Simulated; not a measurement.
# KMg3AlGe3O10F2: results and run times by method

The system is a periodic cell of composition KMg3AlGe3O10F2. A run at the r²SCAN level (20 atoms, 5×5×2 k mesh) needed 3.7 min, on 1 thread of an Arm Neoverse V1.

Cell: 20 atoms, space group P1, edges of 5.466, 5.467 and 10.675 Å, angles of 80.3°, 85.3° and 60°, 13.62 Å³ per atom. Single points with forces, stress, populations and field gradients, run with an electronic-structure code. Settings: a 5×5×2 k mesh; no spin polarisation. Each one ran with 1 thread of an Arm Neoverse V1.
- PBE (plane waves to 420 eV with PAW; also fields on a grid): 2.0 min; gap 3.01 eV, pressure 0.4 GPa, largest force 0.171 eV/Å
- r²SCAN (plane waves to 500 eV with PAW): 3.7 min; gap 3.60 eV, pressure −4.6 GPa, largest force 0.525 eV/Å

No ratio is drawn from the two times, since the runs differ in settings.

The r²SCAN run was launched with `dft run input.yaml --threads 1 --pin off --max-ram 2560MiB --backend cpu --events-out ev --progress --plain --runs-dir out`.

Times are wall-clock times, each measured once on a host shared with other jobs, which makes it rough. The program was a development build of December 2026, and later builds may differ in speed. Gaps are read on the k mesh, which can miss the band edges. The results hold for the settings shown, and need not be converged.
